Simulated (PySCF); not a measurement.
# How long does B3LYP take for C5H7F?

C5H7F (SMILES C=CC(F)=CC) has 13 atoms, and is taken here as neutral and with spin multiplicity 1. An NMR calculation at the B3LYP/pcSseg-1 level (137 basis functions) finished in 9.7 s in PySCF, on 1 thread of an Arm Neoverse V2. Every run below took under a minute.

Neighbour distances: C–F 1.34 Å, C–C 1.34 to 1.49 Å, C–H 1.09 to 1.10 Å. NMR calculations, run with PySCF 2.14.0 (with in-house routines). Settings: pcSseg-1 (137 functions); density fitting.
- BP86: 15 s on 1 thread of an Arm Neoverse V2; mean C shielding 71.1 ppm, mean H shielding 27.38 ppm, HOMO–LUMO gap 3.83 eV
- PBE: 15 s on 1 thread of an Arm Neoverse V2; mean C shielding 71.5 ppm, mean H shielding 27.32 ppm, HOMO–LUMO gap 3.83 eV
- B3LYP: 9.7 s on 1 thread of an Arm Neoverse V2; mean C shielding 69.0 ppm, mean H shielding 27.51 ppm, HOMO–LUMO gap 5.36 eV
- PBE0: 11 s on 1 thread of an Arm Neoverse V1; mean C shielding 74.6 ppm, mean H shielding 27.34 ppm, HOMO–LUMO gap 5.76 eV

On like hardware and at like settings, B3LYP took about 0.65 times as long as PBE. A ratio under one can come from fewer iterations or a quieter host. No ratio to PBE is drawn for PBE0, since the runs differ in hardware.

Each time is the wall time of a single run on a shared host, where other jobs can slow it. The results hold for the settings shown, and need not be converged.
